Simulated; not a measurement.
# Ni2Ga: results and run times by method

The system is a crystal of composition Ni2Ga. A relaxation of cell and atoms at the r²SCAN level (3 atoms, 6×6×6 k mesh) took 20 s, on 1 thread of a virtual AMD Turin (Zen 5). Every run below took under a minute.

Starting cell: 3 atoms, space group Fm-3m, edges of 3.635 Å, angles of 60°, 11.32 Å³ per atom. Relaxations of cell and atoms, run with an electronic-structure code. Settings: a 6×6×6 k mesh; no spin polarisation.
- PBE (plane waves to 420 eV with PAW): 8.0 s on 1 thread of an Arm Neoverse V1; relaxed volume 13.73 Å³/atom, no gap
- r²SCAN (plane waves to 500 eV with PAW): 20 s on 1 thread of a virtual AMD Turin (Zen 5); relaxed volume 13.23 Å³/atom, no gap

No ratio is drawn from the two times, since the runs differ in hardware and settings.

The r²SCAN run was launched with `dft run input.yaml --threads 1 --pin off --max-ram 3072MiB --backend cpu --events-out ev --progress --plain --runs-dir out`.

Times are wall-clock times, each measured once on a host shared with other jobs, which makes it rough. The times of the program are those of a development build of December 2026. Results belong to these settings; their convergence is not shown here.
